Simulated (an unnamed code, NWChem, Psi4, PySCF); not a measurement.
# Timings for C4H10O: PBE, CCSD(T) and more

C4H10O (SMILES CCCOC) has 15 atoms, and is taken here as neutral and with spin multiplicity 1. A run at the CCSD(T)/def2-TZVPP level (295 basis functions) took 14 min in the unnamed code, on 4 threads of an Arm Neoverse V1.

Neighbour distances: C–O 1.40 Å, C–C 1.51 to 1.52 Å, C–H 1.09 to 1.10 Å. Single points, run with the unnamed code. Each run used 4 threads of an Arm Neoverse V1.

| Method | Basis | Energy (hartree) | Correlation energy (hartree) | HOMO–LUMO gap (eV) | Dipole (D) | Wall time | Notes |
| --- | --- | --- | --- | --- | --- | --- | --- |
| LDA | def2-TZVPP (295 functions) | −231.69169 | – | 6.20 | – | 1.6 s |  |
| BLYP-D4 | def2-TZVPP (295 functions) | −233.65421 | – | 6.18 | – | 2.5 s |  |
| B97M-V | def2-TZVPP (295 functions) | −233.72638 | – | 6.91 | – | 11 s |  |
| r²SCAN-D4 | def2-TZVPP (295 functions) | −233.60780 | – | 7.33 | 0.98 | 5.5 s | also forces |
| HSE06-D4 | def2-TZVPP (295 functions) | −233.46074 | – | 7.86 | – | 3.7 s |  |
| PBE0-D4 | def2-TZVPP (295 functions) | −233.47498 | – | 8.64 | – | 3.2 s |  |
| ωB97X-V | def2-TZVPP (295 functions) | −233.67737 | – | 12.96 | – | 9.0 s |  |
| B2PLYP | def2-TZVPP (295 functions) | −233.54121 | – | – | – | 6.5 s | 5 frozen orbitals |
| MP2 | def2-QZVPP (585 functions) | −233.25270 | −1.00635 | – | – | 36 s | 5 frozen orbitals |
| RPA@PBE | def2-TZVPP (295 functions) | −233.75047 | −1.56625 | – | – | 7.0 s | 5 frozen orbitals |
| CCSD(T) | def2-TZVPP (295 functions) | −233.26634 | −1.03127 | – | – | 14 min | 5 frozen orbitals |

At the same numerical settings on the same kind of machine, B2PLYP/def2-TZVPP took about 4.2 times as long as LDA/def2-TZVPP, RPA@PBE/def2-TZVPP about 4.5 times and CCSD(T)/def2-TZVPP about 560 times. No ratio to LDA/def2-TZVPP is drawn for r²SCAN-D4/def2-TZVPP or MP2/def2-QZVPP, since the runs differ in settings.

Another geometry was used too. Neighbour distances: C–O 1.40 to 1.41 Å, C–C 1.51 to 1.52 Å, C–H 1.09 to 1.10 Å. Single points, computed with Psi4 1.11. Settings: def2-SVP (120 functions).

| Method | Energy (hartree) | Correlation energy (hartree) | HOMO–LUMO gap (eV) | Dipole (D) | Hardware | Notes |
| --- | --- | --- | --- | --- | --- | --- |
| PBE | −233.16884 | – | 6.59 | 1.00 | 1 thread, Intel Xeon Platinum 8375C (Ice Lake) |  |
| r²SCAN | −233.33562 | – | 7.61 | 1.08 | 1 thread, Intel Xeon 6975P-C (Granite Rapids) | also forces |
| HF | −231.97183 | – | 16.21 | 1.39 | 1 thread, Intel Xeon Platinum 8488C (Sapphire Rapids) |  |
| ωB97M-V | −233.34913 | – | 13.21 | 1.13 | 1 thread, Intel Xeon Platinum 8259CL (Cascade Lake) |  |
| B2PLYP | −233.21723 | – | – | – | 1 thread, AMD EPYC 9R45 (Zen 5) | 5 frozen orbitals; density fitting for correlation |
| MP2 | −232.73378 | −0.76195 | – | – | 1 thread, Intel Xeon Platinum 8488C (Sapphire Rapids) | 5 frozen orbitals |
| MP3 | −232.78716 | −0.81532 | – | – | 1 thread, Intel Xeon Platinum 8375C (Ice Lake) | 5 frozen orbitals |
| CCSD | −232.79787 | −0.82603 | – | – | 1 thread, Intel Xeon Platinum 8488C (Sapphire Rapids) | 5 frozen orbitals |

MP2 gives 92 % of the correlation energy of CCSD.

The geometry is the same as just above. Single points, run with NWChem 7.3.0. Settings: def2-SVP (120 functions).

| Method | Energy (hartree) | Correlation energy (hartree) | HOMO–LUMO gap (eV) | Dipole (D) | Hardware | Notes |
| --- | --- | --- | --- | --- | --- | --- |
| PBE | −233.16884 | – | – | 1.00 | 1 thread, Intel Xeon Platinum 8488C (Sapphire Rapids) | also forces |
| r²SCAN | −233.33555 | – | 7.61 | 1.08 | 1 thread, Intel Xeon Platinum 8259CL (Cascade Lake) | also forces |
| HF | −231.97183 | – | – | 1.39 | 1 thread, Intel Xeon Platinum 8259CL (Cascade Lake) | also forces |
| PBE0 | −233.20621 | – | 9.12 | 1.14 | 1 thread, Intel Xeon Platinum 8259CL (Cascade Lake) | also forces |
| B2PLYP | −233.21733 | – | – | – | 1 thread, AMD EPYC (Zen 3) | 5 frozen orbitals |
| MP2 | −232.73378 | −0.76195 | – | – | 1 thread, Intel Xeon 6975P-C (Granite Rapids) | 5 frozen orbitals; also forces |
| CCSD | −232.79787 | −0.82603 | – | – | 1 thread, Intel Xeon Platinum 8488C (Sapphire Rapids) | 5 frozen orbitals |

MP2 gives 92 % of the correlation energy of CCSD.

Another geometry was used too. Neighbour distances: C–O 1.39 to 1.40 Å, C–C 1.51 to 1.52 Å, C–H 1.10 to 1.11 Å. NMR calculations, run with PySCF 2.14.0 (with in-house routines). Settings: pcSseg-1 (135 functions); density fitting. Hardware for each run: 1 thread of an AMD EPYC 9R45 (Zen 5).

| Method | Mean C shielding (ppm) | Mean H shielding (ppm) | HOMO–LUMO gap (eV) |
| --- | --- | --- | --- |
| PBE | 134.6 | 28.98 | 6.42 |
| B3LYP | 134.3 | 29.21 | 8.28 |

The CCSD(T)/def2-TZVPP run was launched with `dft run in.yaml --threads 4 --pin off --events-out ev --progress --plain --max-ram 10444MiB`.

Times are wall-clock times, each measured once on a host shared with other jobs, which makes it rough. The unnamed code was a development build of December 2026, and later builds may differ in speed. Unless noted, its times include a search for a lower state from other starts. Results belong to these settings; their convergence is not shown here.
